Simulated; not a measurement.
# How long does B3LYP take for C2H7B2FO?

C2H7B2FO (SMILES BC(B)(F)OC) has 13 atoms, and is taken here as neutral and with spin multiplicity 1. A geometry optimisation at the B3LYP-D4/6-31G level (68 basis functions) needed 81 s, on 1 thread of an AMD EPYC 9R45 (Zen 5). Every run below took under five minutes.

Neighbour distances at the start include: C–F 1.32 Å, C–O 1.43 to 1.44 Å, B–C 1.57 to 1.62 Å, C–H 1.09 to 1.12 Å. Geometry optimisations, computed with an electronic-structure code.
- PBE-D4 (def2-SVP, 119 functions): 63 s on 4 threads of an Arm Neoverse V1; energy −304.53032 hartree, dipole 3.35 D
- B3LYP-D4 (6-31G, 68 functions): 81 s on 1 thread of an AMD EPYC 9R45 (Zen 5); energy −305.06167 hartree, dipole 3.62 D

No ratio is drawn from the two times, since the runs differ in hardware and settings.

The B3LYP-D4/6-31G run was launched with `dft run input.yaml --threads 1 --pin off --max-ram 2048MiB --backend cpu --events-out ev --progress --plain --runs-dir out`.

Times are wall-clock times, each measured once on a host shared with other jobs, which makes it rough. The program was a development build of December 2026, and later builds may differ in speed. Unless noted, its times include a search for a lower state from other starts. The results hold for the settings shown, and need not be converged.
